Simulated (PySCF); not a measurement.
# What PBE0 and B3LYP cost for C3H2BrF3O

C3H2BrF3O (SMILES O=C(Br)CC(F)(F)F) has 10 atoms, and is taken here as neutral and with spin multiplicity 1. A TDDFT calculation at the B3LYP/def2-SVPD level (209 basis functions) finished in 28 s in PySCF, on 1 thread of an Intel Xeon 6975P-C (Granite Rapids).

Neighbour distances include: C–Br 1.96 Å, C–F 1.33 to 1.34 Å, C–O 1.18 Å, C–C 1.50 to 1.53 Å. NMR calculation with field gradients, computed with PySCF 2.14.0 (with in-house routines). Settings: pcSseg-1 (170 functions); density fitting. PBE0 took 21 s on 1 thread of an Arm Neoverse V1. Result: mean C shielding 63.5 ppm, mean H shielding 27.82 ppm, HOMO–LUMO gap 7.07 eV.

Another geometry was used too. Neighbour distances include: C–Br 1.91 Å, C–F 1.20 to 1.34 Å, C–O 1.22 Å, C–C 1.42 to 1.58 Å. TDDFT calculation with polarisability, computed with PySCF 2.14.0 (with in-house routines). Settings: def2-SVPD (209 functions); density fitting. B3LYP (5 singlets and 2 triplets) took 28 s on 1 thread of an Intel Xeon 6975P-C (Granite Rapids). Result: lowest singlet excitation 4.13 eV, HOMO–LUMO gap 5.67 eV.

Each time is the wall time of a single run on a host shared with other jobs, which makes it rough. Results belong to these settings; their convergence is not shown here.
